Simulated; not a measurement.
# Timings for AlGeH5O: r²SCAN, CCSD(T) and more

AlGeH5O (SMILES [OH][AlH][GeH3]) has 8 atoms, and is taken here as neutral and with spin multiplicity 1. A run at the CCSD(T)/def2-TZVP level (146 basis functions) needed 29 s, on 2 threads of an Arm Neoverse V1. Every run below took under a minute.

Neighbour distances include: Al–Ge 2.46 Å, Al–O 1.71 Å, Ge–H 1.54 to 1.55 Å, Al–H 1.59 Å. Single points, computed with an electronic-structure code. Each one ran with 2 threads of an Arm Neoverse V1.

| Method | Basis | Energy (hartree) | Correlation energy (hartree) | HOMO–LUMO gap (eV) | Dipole (D) | Wall time | Notes |
| --- | --- | --- | --- | --- | --- | --- | --- |
| PBE0 | def2-TZVPD (182 functions) | −2397.28998 | – | 6.24 | 1.38 | 6.9 s | also forces |
| CCSD(T) | def2-TZVP (146 functions) | −2395.77092 | −0.62103 | – | – | 29 s | 15 frozen orbitals |

No ratio is drawn from the two times, since the runs differ in settings.

Another geometry was used too. Neighbour distances include: Al–Ge 2.42 Å, Al–O 1.64 Å, Ge–H 1.51 to 1.52 Å, Al–H 1.53 Å. Single point, run with an electronic-structure code. Settings: def2-SVP (89 functions); no search from other starts. r²SCAN-D4 took 1.8 s on 2 threads of an Arm Neoverse V1. Result: energy −2397.22677 hartree.

The CCSD(T)/def2-TZVP run was launched with `dft run input.yaml --threads 2 --pin off --max-ram 4350MiB --events-out events.jsonl --progress --plain --runs-dir runs`.

Times are wall-clock times, each measured once on a host shared with other jobs, which makes it rough. The program was a development build of December 2026, and later builds may differ in speed. Unless noted, its times include a search for a lower state from other starts. The results hold for the settings shown, and need not be converged.
